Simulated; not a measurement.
# Cd32HO32: results and run times by method

The system is a supercell of composition Cd32HO32 with a charge of −1 per cell. A relaxation of the atoms at the HSE06 level (65 atoms, 1×1×1 shifted k mesh) finished in 54 s, on one NVIDIA GB300 GPU and 8 threads of an Arm Neoverse V2. Every run below took under a minute.

Starting cell: 65 atoms, edges of 9.381 Å, angles of 90°, 12.70 Å³ per atom. Relaxation of the atoms, run with an electronic-structure code. Further output: populations and analysis of states. Settings: plane waves to 420 eV with PAW; a 1×1×1 shifted k mesh; no spin polarisation; symmetry off. HSE06 took 54 s on one NVIDIA GB300 GPU and 8 threads of an Arm Neoverse V2. Result: gap 2.14 eV.

At one k point in this cell, the results of HSE06 may be off.

Starting cell: 65 atoms, edges of 9.381 Å, angles of 90°, 12.70 Å³ per atom. Its atoms' positions may differ from those above. Relaxation of the atoms, computed with an electronic-structure code. Further output: populations. Settings: plane waves to 420 eV with PAW; a 1×1×1 shifted k mesh; no spin polarisation; symmetry off. PBEsol took 18 s on one NVIDIA GB300 GPU and 8 threads of an Arm Neoverse V2. Result: gap 1.79 eV.

The HSE06 run was launched with `dft run in.yaml --threads 8 --pin off --max-ram 118750MiB --runs-dir r --events-out ev --progress --plain --backend cuda --devices 0,`.

Times are wall-clock times, each measured once on a shared host, where other jobs can slow it. Other jobs may have used the GPU too. The program was a development build of December 2026, and later builds may differ in speed. Gaps lie between the cell's highest filled and lowest empty level on the k mesh. The results hold for the settings shown, and need not be converged.
